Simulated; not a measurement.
# The cost of calculations on ZnH2SCl5

ZnH2SCl5 has 9 atoms, and is taken here with a charge of −3 and with spin multiplicity 1. A run at the RPA@PBE/def2-SVPD level (212 basis functions) finished in 9.0 s, on 4 threads of an Intel Xeon at 2.7 GHz, building on an earlier run. Every run below took under a minute.

Neighbour distances: Zn–Cl 2.44 to 2.65 Å, S–H 1.41 Å. No bond of normal length joins ZnCl5 and H2S, which come within 2.18 Å. Single points, computed with an electronic-structure code. Settings: no search from other starts. Hardware for each run: 4 threads of an Intel Xeon at 2.7 GHz.

| Method | Basis | Energy (hartree) | Correlation energy (hartree) | HOMO–LUMO gap (eV) | Wall time | Notes |
| --- | --- | --- | --- | --- | --- | --- |
| PBE-D4 | def2-SVPD (212 functions) | −4477.51527 | – | 3.04 | 2.9 s | started from an earlier run |
| r²SCAN-D4 | def2-TZVPD (345 functions) | −4479.82816 | – | 3.03 | 14 s | started from an earlier run |
| HF | 6-31G (109 functions) | −4473.60862 | – | 13.47 | 2.0 s |  |
| B3LYP-D4 | 6-31G (109 functions) | −4479.57651 | – | 6.22 | 3.2 s |  |
| PBE0-D4 | def2-SVPD (212 functions) | −4477.76481 | – | 4.79 | 7.5 s | started from an earlier run |
| B2PLYP | def2-TZVPD (345 functions) | −4478.92728 | – | – | 21 s | 39 frozen orbitals; started from an earlier run |
| MP2 | def2-SVPD (212 functions) | −4474.31244 | −1.24766 | – | 8.0 s | 39 frozen orbitals; started from an earlier run |
| RPA@PBE | def2-SVPD (212 functions) | −4474.88469 | −1.90224 | – | 9.0 s | 39 frozen orbitals; started from an earlier run |

On like hardware and at like settings, B3LYP-D4/6-31G took about 1.6 times as long as HF/6-31G. No ratio to HF/6-31G is drawn for the other higher levels, since the runs differ in settings. The highest filled level lies above zero in at least one run, where the extra charge is then held only by the finite basis.

The RPA@PBE/def2-SVPD run was launched with `dft run in.yaml --threads 4 --pin off --events-out ev --progress --plain --max-ram 4787MiB`.

Times are wall-clock times, each measured once on a shared host, where other jobs can slow it. The times of the program are those of a development build of December 2026. Results belong to these settings; their convergence is not shown here.
